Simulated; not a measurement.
# Al8Si2 at 3 levels of theory: results, times and hardware

Al8Si2 has 10 atoms, and is taken here as neutral and with spin multiplicity 1. A run at the PBE0-D4/def2-TZVPD level (430 basis functions) finished in 38 s, on 4 threads of an Intel Xeon Platinum 8581C (Emerald Rapids). Every run below took under a minute.

Neighbour distances: Al–Si 2.47 to 2.66 Å, Al–Al 2.60 to 2.94 Å. Single points, run with an electronic-structure code. Settings: def2-TZVPD (430 functions); no search from other starts. Hardware for each run: 4 threads of an Intel Xeon Platinum 8581C (Emerald Rapids).
- PBE-D4 (started from an earlier run): 13 s; energy −2517.26882 hartree, HOMO–LUMO gap 0.19 eV
- r²SCAN-D4 (started from an earlier run): 24 s; energy −2518.31657 hartree, HOMO–LUMO gap 0.25 eV
- PBE0-D4: 38 s; energy −2517.45396 hartree, HOMO–LUMO gap 1.30 eV

No ratio to PBE-D4 is drawn for r²SCAN-D4 or PBE0-D4, because of different settings or a start from an earlier run.

The PBE0-D4 run was launched with `dft run in.yaml --threads 4 --pin off --events-out ev --progress --plain --max-ram 6963MiB`.

Times are wall-clock times, each measured once on a shared host, where other jobs can slow it. The times of the program are those of a development build of December 2026. Results belong to these settings; their convergence is not shown here.
